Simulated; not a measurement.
# What PBE and RPA@PBE cost for C4H8Cl3NSn

C4H8Cl3NSn has 17 atoms, and is taken here as neutral and with spin multiplicity 1. A run at the RPA@PBE/def2-TZVP level (364 basis functions) took 29 s, on 4 threads of an Arm Neoverse V2, building on an earlier run. Every run below took under a minute.

Neighbour distances include: Sn–Cl 2.35 to 2.38 Å, Sn–N 2.07 Å, C–N 1.47 Å, C–C 1.55 to 1.56 Å. Single points, computed with an electronic-structure code. Settings: no search from other starts. Hardware for each run: 4 threads of an Arm Neoverse V2.

| Method | Basis | Energy (hartree) | Correlation energy (hartree) | HOMO–LUMO gap (eV) | Dipole (D) | Wall time | Notes |
| --- | --- | --- | --- | --- | --- | --- | --- |
| PBE-D4 | def2-TZVP (364 functions) | −1806.32826 | – | 2.37 | – | 8.0 s | core potential; started from an earlier run |
| r²SCAN-D4 | def2-TZVP (364 functions) | −1807.02436 | – | 2.76 | – | 16 s | core potential; started from an earlier run |
| HF | STO-3G (87 functions) | −7535.33906 | – | 13.05 | – | 0.95 s |  |
| CAM-B3LYP-D4 | def2-TZVP (364 functions) | −1807.07356 | – | 6.76 | – | 20 s | core potential; started from an earlier run |
| PBE0-D4 | def2-TZVP (364 functions) | −1806.46896 | – | 4.46 | 3.48 | 25 s | core potential; started from an earlier run; also forces |
| ωB97X-V | def2-TZVP (364 functions) | −1806.87339 | – | 8.83 | – | 34 s | core potential; started from an earlier run |
| MP2 | def2-TZVP (364 functions) | −1804.41406 | −1.74052 | – | – | 21 s | 24 frozen orbitals; core potential; started from an earlier run |
| RPA@PBE | def2-TZVP (364 functions) | −1805.31383 | −2.75531 | – | – | 29 s | 24 frozen orbitals; core potential; started from an earlier run |

No ratio to PBE-D4/def2-TZVP is drawn for the higher levels, because of different settings or a start from an earlier run.

The RPA@PBE/def2-TZVP run was launched with `dft run in.yaml --threads 4 --pin off --events-out ev --progress --plain --max-ram 6963MiB`.

Each time is the wall time of a single run on a shared host, where other jobs can slow it. The times of the program are those of a development build of December 2026. Results belong to these settings; their convergence is not shown here.
